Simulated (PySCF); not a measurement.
# Timings for TiHCl4F: PBE, CCSD(T) and more

TiHCl4F has 7 atoms, and is taken here as neutral and with spin multiplicity 1. A run at the CCSD(T)/def2-SVP level (122 basis functions) needed 4.7 min in PySCF, on 2 threads of an Arm Neoverse N1.

Neighbour distances: Ti–Cl 2.16 to 2.55 Å, Ti–F 1.97 Å, Ti–H 2.25 Å, Cl–H 1.52 Å. The geometry comes from a search for a transition state. Single points, computed with PySCF 2.14.0. Settings: density fitting. Hardware for each run: 2 threads of an Arm Neoverse N1.

| Method | Basis | Energy (hartree) | Correlation energy (hartree) | HOMO–LUMO gap (eV) | Dipole (D) | Wall time | Notes |
| --- | --- | --- | --- | --- | --- | --- | --- |
| PBE-D4 | def2-TZVPP (277 functions) | −2790.04691 | – | 3.11 | 0.24 | 66 s |  |
| SVWN5 | def2-TZVPP (277 functions) | −2782.54019 | – | 3.05 | 0.19 | 49 s |  |
| r²SCAN-D4 | def2-TZVPP (277 functions) | −2790.91427 | – | 3.44 | 0.28 | 2.1 min |  |
| B3LYP-D4 | def2-TZVPP (277 functions) | −2791.16951 | – | 4.78 | 0.26 | 65 s |  |
| PBE0-D4 | def2-TZVPP (277 functions) | −2790.18270 | – | 5.28 | 0.31 | 65 s |  |
| ωB97M-V | def2-TZVPP (277 functions) | −2790.89396 | – | 9.58 | 0.33 | 3.8 min |  |
| PBE-QIDH | def2-TZVPP (277 functions) | −2789.71588 | – | – | – | 69 s | 26 frozen orbitals |
| MP2 | def2-TZVPP (277 functions) | −2788.22819 | −1.48778 | – | – | 25 s | 26 frozen orbitals |
| CCSD(T) | def2-SVP (122 functions) | −2787.00221 | −1.15361 | – | – | 4.7 min | 26 frozen orbitals |

On like hardware and at like settings, ωB97M-V/def2-TZVPP took about 3.5 times as long as PBE-D4/def2-TZVPP, PBE-QIDH/def2-TZVPP about as long and MP2/def2-TZVPP about 0.38 times. A ratio under one can come from fewer iterations or a quieter host. No ratio to PBE-D4/def2-TZVPP is drawn for CCSD(T)/def2-SVP, since the runs differ in settings.

The CCSD(T)/def2-SVP run was launched with `python input.py`.

Each time is the wall time of a single run on a host shared with other jobs, which makes it rough. Results belong to these settings; their convergence is not shown here.
